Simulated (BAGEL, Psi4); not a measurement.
# CH2F2O at 2 levels of theory: results, times and hardware

CH2F2O (SMILES OC(F)F) has 6 atoms, and is taken here as neutral and with spin multiplicity 3, which need not be its ground state. A run at the B2PLYP/6-311+G** level (100 basis functions) took 89 s in Psi4, on 1 thread of an Intel Xeon Platinum 8259CL (Cascade Lake). Every run below took under five minutes.

Neighbour distances: C–F 1.36 Å, C–O 1.35 Å, O–H 0.97 Å, C–H 1.09 Å. Single point, run with Psi4 1.11. Settings: 6-311+G** (100 functions); unrestricted; density fitting for correlation. B2PLYP (4 frozen orbitals) took 89 s on 1 thread of an Intel Xeon Platinum 8259CL (Cascade Lake). Result: energy −313.70946 hartree.

The geometry is the same as above. Single point, run with BAGEL 1.2.2. Settings: 6-31G* (60 functions); restricted open-shell; density fitting with qzvpp-jkfit. HF took 3.9 s on 1 thread of an Arm Neoverse V2. Result: energy −312.27671 hartree, dipole 2.64 D.

The B2PLYP/6-311+G** run was launched with `python calc.py`.

Each time is the wall time of a single run on a shared host, where other jobs can slow it. Results belong to these settings; their convergence is not shown here.
